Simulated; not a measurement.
# C3HSi at 2 levels of theory: results, times and hardware

C3HSi (SMILES C#CC#[Si+]) has 5 atoms, and is taken here with a charge of +1 and with spin multiplicity 3, which need not be its ground state. A run at the CCSD(T)/def2-TZVPP level (149 basis functions) needed 24 s, on 1 thread of an Arm Neoverse V1.

Neighbour distances: Si–C 1.78 Å, C–C 1.26 to 1.30 Å, C–H 1.08 Å. Single points, computed with an electronic-structure code. Settings: unrestricted. Each one ran with 1 thread of an Arm Neoverse V1.
- PBE0 (def2-TZVPD, 163 functions; also forces): 34 s; energy −403.71466 hartree
- CCSD(T) (def2-TZVPP, 149 functions; 8 frozen orbitals): 24 s; energy −403.26982 hartree, correlation energy −0.51372 hartree

No cost ratio is given, since the runs differ in settings. ⟨S²⟩ of the unrestricted determinant reaches 2.36, against 2.00 for a pure spin state.

The CCSD(T)/def2-TZVPP run was launched with `dft run input.yaml --threads 1 --pin off --max-ram 2610MiB --events-out events.jsonl --progress --plain --runs-dir runs`.

Times are wall-clock times, each measured once on a shared host, where other jobs can slow it. The program was a development build of December 2026, and later builds may differ in speed. Unless noted, its times include a search for a lower state from other starts. The results hold for the settings shown, and need not be converged.
